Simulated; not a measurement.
# The cost of calculations on SnH3SeOF

SnH3SeOF has 7 atoms, and is taken here as neutral and with spin multiplicity 1. A run at the CCSD(T)/def2-SVP level (101 basis functions) took 39 s, on 1 thread of an Intel Xeon at 2.5 GHz (Skylake/Cascade Lake). Every run below took under a minute.

Neighbour distances: Sn–F 2.00 Å, Sn–O 2.02 Å, Se–H 1.48 Å, O–H 0.97 Å. No bond of normal length joins SnHOF and H2Se, which come within 2.23 Å. Single points, computed with an electronic-structure code. Settings: core potential. Each one ran with 1 thread of an Intel Xeon at 2.5 GHz (Skylake/Cascade Lake).
- MP2 (def2-TZVPP, 202 functions; 15 frozen orbitals): 23 s; energy −2790.49459 hartree, correlation energy −1.10395 hartree
- CCSD(T) (def2-SVP, 101 functions; 15 frozen orbitals): 39 s; energy −2789.62146 hartree, correlation energy −0.76705 hartree

No ratio is drawn from the two times, since the runs differ in settings.

Another geometry was used too. Neighbour distances: Sn–F 2.11 Å, Sn–O 1.99 Å, Se–H 1.43 Å, O–H 0.96 Å. No bond of normal length joins SnHOF and H2Se, which come within 2.22 Å. Single point, computed with an electronic-structure code. Settings: def2-SVP (101 functions); no search from other starts; core potential. r²SCAN-D4 took 4.8 s on 1 thread of an Intel Xeon at 2.5 GHz (Skylake/Cascade Lake). Result: energy −2792.33056 hartree, HOMO–LUMO gap 2.54 eV.

The CCSD(T)/def2-SVP run was launched with `dft run input.yaml --threads 1 --pin off --max-ram 2610MiB --events-out events.jsonl --progress --plain --runs-dir runs`.

Each time is the wall time of a single run on a shared host, where other jobs can slow it. The program was a development build of December 2026, and later builds may differ in speed. Unless noted, its times include a search for a lower state from other starts. The results hold for the settings shown, and need not be converged.
